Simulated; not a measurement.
# What PBE and PBE0 cost for In2O2

In2O2 has 4 atoms, and is taken here with a charge of −1 and with spin multiplicity 2. A run at the PBE0-D4/def2-TZVPD level (192 basis functions) finished in 16 s, on 4 threads of an Arm Neoverse V1. Every run below took under a minute.

Neighbour distances: In–O 2.23 Å, O–O 1.56 Å. Single points, run with an electronic-structure code. Settings: def2-TZVPD (192 functions); unrestricted; no search from other starts; core potential. Hardware for each run: 4 threads of an Arm Neoverse V1.
- PBE-D4 (started from an earlier run): 7.0 s; energy −530.67032 hartree
- r²SCAN-D4 (started from an earlier run): 19 s; energy −530.87229 hartree
- PBE0-D4: 16 s; energy −530.63440 hartree

No ratio to PBE-D4 is drawn for r²SCAN-D4 or PBE0-D4, because of different settings or a start from an earlier run. The highest filled level lies above zero in at least one run, where the extra charge is then held only by the finite basis.

The PBE0-D4 run was launched with `dft run in.yaml --threads 4 --pin off --events-out ev --progress --plain --max-ram 4787MiB`.

Each time is the wall time of a single run on a host shared with other jobs, which makes it rough. The times of the program are those of a development build of December 2026. The results hold for the settings shown, and need not be converged.
